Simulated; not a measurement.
# How long does CCSD(T) take for C4H4BFSe?

C4H4BFSe (SMILES Bc1cc[se]c1F) has 11 atoms, and is taken here as neutral and with spin multiplicity 1. A run at the CCSD(T)/def2-SVP level (136 basis functions) needed 82 s, on 2 threads of an Intel Xeon at 2.5 GHz (Skylake/Cascade Lake).

Neighbour distances include: C–Se 1.87 to 1.89 Å, C–F 1.32 Å, C–C 1.36 to 1.45 Å, B–C 1.53 Å. Single points, run with an electronic-structure code. Each run used 2 threads of an Intel Xeon at 2.5 GHz (Skylake/Cascade Lake).
- MP2 (def2-TZVPP, 290 functions; 15 frozen orbitals): 38 s; energy −2679.06601 hartree, correlation energy −1.24460 hartree
- CCSD(T) (def2-SVP, 136 functions; 15 frozen orbitals): 82 s; energy −2678.28903 hartree, correlation energy −1.08905 hartree

No ratio is drawn from the two times, since the runs differ in settings.

Another geometry was used too. Neighbour distances include: C–Se 1.86 to 1.87 Å, C–F 1.33 Å, C–C 1.35 to 1.43 Å, B–C 1.53 Å. Single point, computed with an electronic-structure code. Settings: def2-SVP (136 functions); no search from other starts. r²SCAN-D4 took 6.0 s on 2 threads of an Intel Xeon at 2.5 GHz (Skylake/Cascade Lake). Result: energy −2680.37424 hartree, HOMO–LUMO gap 3.62 eV.

The CCSD(T)/def2-SVP run was launched with `dft run input.yaml --threads 2 --pin off --max-ram 5220MiB --events-out events.jsonl --progress --plain --runs-dir runs`.

Times are wall-clock times, each measured once on a host shared with other jobs, which makes it rough. The times of the program are those of a development build of December 2026. Unless noted, its times include a search for a lower state from other starts. Results belong to these settings; their convergence is not shown here.
